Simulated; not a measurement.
InGaBNH6: results and run times by method

InGaBNH6 has 10 atoms, and is taken here as neutral and with spin multiplicity 1. A run at the r²SCAN-D4/def2-SVP level (116 basis functions) needed 2.5 s, on 2 threads of an Arm Neoverse V1. Every run below took under ten seconds.

Neighbour distances include: In–Ga 2.98 Å, In–N 2.34 Å, Ga–N 2.10 Å, B–N 1.41 Å. Single points, computed with an electronic-structure code. Each one ran with 2 threads of an Arm Neoverse V1.

Method     Basis                     Energy (hartree)  Wall time  Notes
r²SCAN-D4  def2-SVP (116 functions)  −2197.89822       2.5 s      no search from other starts; core potential
HF         STO-3G (61 functions)     −7665.34890       3.3 s

No ratio is drawn from the two times, since the runs differ in settings.

The r²SCAN-D4/def2-SVP run was launched with:
    dft run input.yaml --threads 2 --pin off --max-ram 4350MiB --events-out events.jsonl --progress --plain --runs-dir runs

Each time is the wall time of a single run on a host shared with other jobs, which makes it rough. The times of the program are those of a development build of December 2026. Unless noted, its times include a search for a lower state from other starts. The results hold for the settings shown, and need not be converged.
